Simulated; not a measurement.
# CdAl2 at 2 levels of theory: results, times and hardware

The system is a crystal of composition CdAl2. A relaxation of cell and atoms at the r²SCAN level (3 atoms, 6×6×6 k mesh) took 21 s, on 1 thread of an Arm Neoverse V2.

Starting cell: 3 atoms, space group Fm-3m, edges of 4.141 Å, angles of 120°, 120° and 90°, 16.74 Å³ per atom. Relaxation of cell and atoms, computed with an electronic-structure code. Settings: plane waves to 500 eV with PAW; a 6×6×6 k mesh; no spin polarisation. r²SCAN took 21 s on 1 thread of an Arm Neoverse V2. Result: relaxed volume 21.06 Å³/atom, no gap.

Starting cell: 3 atoms, space group Fm-3m, edges of 4.442 Å, angles of 120°, 120° and 90°, 20.66 Å³ per atom. Relaxation of cell and atoms, computed with an electronic-structure code. Further output: fields on a grid. Settings: plane waves to 420 eV with PAW; a 14×14×14 k mesh; no spin polarisation. PBEsol took 47 s on 1 thread of an Arm Neoverse V1. Result: relaxed volume 20.77 Å³/atom, no gap.

The r²SCAN run was launched with `dft run input.yaml --threads 1 --pin off --max-ram 2560MiB --backend cpu --events-out ev --progress --plain --runs-dir out`.

Times are wall-clock times, each measured once on a shared host, where other jobs can slow it. The times of the program are those of a development build of December 2026. Results belong to these settings; their convergence is not shown here.
